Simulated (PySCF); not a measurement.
# What HCTH407 and PBE0 cost for C5H2F4

C5H2F4 (SMILES FC=C1C=C1C(F)(F)F) has 11 atoms, and is taken here as neutral and with spin multiplicity 1. An NMR calculation at the PBE0/pcSseg-1 level (163 basis functions) took 45 s in PySCF, on 1 thread of an Intel Xeon Platinum 8259CL (Cascade Lake).

Neighbour distances: C–F 1.34 to 1.35 Å, C–C 1.31 to 1.47 Å, C–H 1.06 to 1.08 Å. NMR calculations with field gradients and a triplet excitation, run with PySCF 2.14.0 (with in-house routines). Settings: pcSseg-1 (163 functions); density fitting. Hardware for each run: 1 thread of an Intel Xeon Platinum 8259CL (Cascade Lake).

| Method | Mean C shielding (ppm) | Mean H shielding (ppm) | HOMO–LUMO gap (eV) | Wall time | Notes |
| --- | --- | --- | --- | --- | --- |
| HCTH407 | 60.3 | 24.13 | 2.74 | 48 s |  |
| PBE0 | 59.8 | 24.02 | 4.89 | 45 s | also fields on a grid |

No cost ratio is given, since the runs differ in settings.

Times are wall-clock times, each measured once on a host shared with other jobs, which makes it rough. Results belong to these settings; their convergence is not shown here.
